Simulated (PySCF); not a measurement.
# Timings for C3H10FGaO: PBE0 and B3LYP

C3H10FGaO (SMILES CC[O+]([GaH3-])CF) has 16 atoms, and is taken here as neutral and with spin multiplicity 1. An NMR calculation at the B3LYP/aug-cc-pVDZ level (241 basis functions) took 38 s in PySCF, on 1 thread of an Arm Neoverse V1.

Neighbour distances include: Ga–O 2.21 Å, C–F 1.38 Å, C–O 1.37 to 1.44 Å, C–C 1.52 Å. NMR calculations, computed with PySCF 2.14.0 (with in-house routines). Settings: density fitting. Each one ran with 1 thread of an Arm Neoverse V1.

| Method | Basis | Mean C shielding (ppm) | Mean H shielding (ppm) | HOMO–LUMO gap (eV) | Wall time |
| --- | --- | --- | --- | --- | --- |
| B3LYP | aug-cc-pVDZ (241 functions) | 129.0 | 27.87 | 6.61 | 38 s |
| PBE0 | cc-pVDZ (147 functions) | 135.4 | 27.87 | 7.92 | 17 s |

No cost ratio is given, since the runs differ in settings.

Times are wall-clock times, each measured once on a host shared with other jobs, which makes it rough. The results hold for the settings shown, and need not be converged.
